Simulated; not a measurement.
# Timings for LiTi8O16: PBE, HSE06 and more

The system is a supercell of composition LiTi8O16 with a charge of +1 per cell. A run at the HSE06 level (25 atoms, 1×1×1 shifted k mesh) finished in 15 s, on one NVIDIA H100 GPU and 2 threads of an AMD EPYC 7R13 (Zen 3).

Cell: 25 atoms, edges of 6.567, 6.567 and 5.927 Å, angles of 90°, 10.22 Å³ per atom. Single points with forces, run with an electronic-structure code. Settings: no spin polarisation. Each one ran with one NVIDIA H100 GPU and 2 threads of an AMD EPYC 7R13 (Zen 3).

| Method | Basis | k mesh | Gap (eV) | Largest force (eV/Å) | Wall time |
| --- | --- | --- | --- | --- | --- |
| PBE | PAW (an earlier set), 420 eV | 2×2×2 shifted | 2.55 | 0.103 | 12 s |
| r²SCAN | PAW (an earlier set), 500 eV | 1×1×1 shifted | 2.94 | 0.089 | 10 s |
| HSE06 | PAW (an earlier set), 420 eV | 1×1×1 shifted | 4.18 | 0.297 | 15 s |

No ratio to PBE is drawn for r²SCAN or HSE06, since the runs differ in settings.

Another structure of this composition, at the start: 25 atoms, edges of 6.500, 6.500 and 7.486 Å, angles of 115.7°, 115.7° and 90°, 9.99 Å³ per atom. Relaxation of the atoms, run with an electronic-structure code. Settings: plane waves to 500 eV with PAW; a 2×2×2 k mesh; no spin polarisation. r²SCAN took 42 s on 8 threads of an Intel Xeon Platinum 8259CL (Cascade Lake). Result: gap 2.42 eV.

The r²SCAN (relaxation) run was launched with `dft run input.yaml --threads 8 --pin off --max-ram 20480MiB --backend cpu --events-out ev --progress --plain --runs-dir out`.

Times are wall-clock times, each measured once on a host shared with other jobs, which makes it rough. Other jobs may have used the GPU too. The times of the program are those of a development build of December 2026. Gaps lie between the cell's highest filled and lowest empty level on the k mesh. The 1×1×1 mesh is coarse, and a denser one would cost more. Results belong to these settings; their convergence is not shown here.
